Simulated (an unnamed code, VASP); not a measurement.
# What r²SCAN cost for BeLaAs

The system is a crystal of composition BeLaAs. A run at the r²SCAN level (6 atoms, 8×8×5 k mesh) needed 92 s in the unnamed code, on 1 thread of an Intel Xeon 6975P-C (Granite Rapids), building on an earlier run.

Cell: 6 atoms, space group P4/nmm, edges of 4.306, 4.306 and 7.143 Å, angles of 90°, 22.08 Å³ per atom. Single point with forces, stress, bands on a path, DOS, Bader charges, populations and fields on a grid, run with the unnamed code. Settings: plane waves to 500 eV with PAW; an 8×8×5 k mesh; no spin polarisation; started from an earlier run. r²SCAN took 92 s on 1 thread of an Intel Xeon 6975P-C (Granite Rapids). Result: no gap, pressure −5.6 GPa, largest force 1.375 eV/Å.

The forces show that the atoms are well away from equilibrium.

Another cell: 6 atoms, space group P4/nmm, edges of 4.262, 4.262 and 7.070 Å, angles of 90°, 21.41 Å³ per atom. Single point with forces and stress, run with VASP 6.6.1. Settings: plane waves to 600 eV with PAW (As, Be, La); an 8×8×5 k mesh; no spin polarisation; PBEsol with 1 MPI rank on an Intel Xeon. Result: no gap, pressure −6.4 GPa, largest force 1.445 eV/Å.

The forces show that the atoms are well away from equilibrium.

The r²SCAN run was launched with `dft run input.yaml --threads 1 --pin off --max-ram 2560MiB --backend cpu --events-out ev --progress --plain --runs-dir out`.

Each time is the wall time of a single run on a shared host, where other jobs can slow it. The times of the unnamed code are those of a development build of December 2026. Results belong to these settings; their convergence is not shown here.
